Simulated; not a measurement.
# Cs2Cl2 at 2 levels of theory: results, times and hardware

Cs2Cl2 has 4 atoms, and is taken here with a charge of +1 and with spin multiplicity 4, which need not be its ground state. A run at the ωB97/def2-SVPD level (108 basis functions) took 36 s, on 4 threads of an Arm Neoverse V1. Every run below took under a minute.

Neighbour distances at the start: Cs–Cl 3.34 Å. Geometry optimisation, computed with an electronic-structure code. Settings: def2-TZVP (132 functions); unrestricted; no search from other starts; core potential. r²SCAN-D4 took 37 s on 4 threads of an Arm Neoverse V1. Result: energy −960.44274 hartree.

The geometry is the same as at the start above. Single point, run with an electronic-structure code. Settings: def2-SVPD (108 functions); unrestricted; no search from other starts; core potential. ωB97 took 36 s on 4 threads of an Arm Neoverse V1. Result: energy −960.13050 hartree.

The ωB97/def2-SVPD run was launched with `dft run in.yaml --threads 4 --pin off --events-out ev --progress --plain --max-ram 3916MiB`.

Times are wall-clock times, each measured once on a shared host, where other jobs can slow it. The program was a development build of December 2026, and later builds may differ in speed. The results hold for the settings shown, and need not be converged.
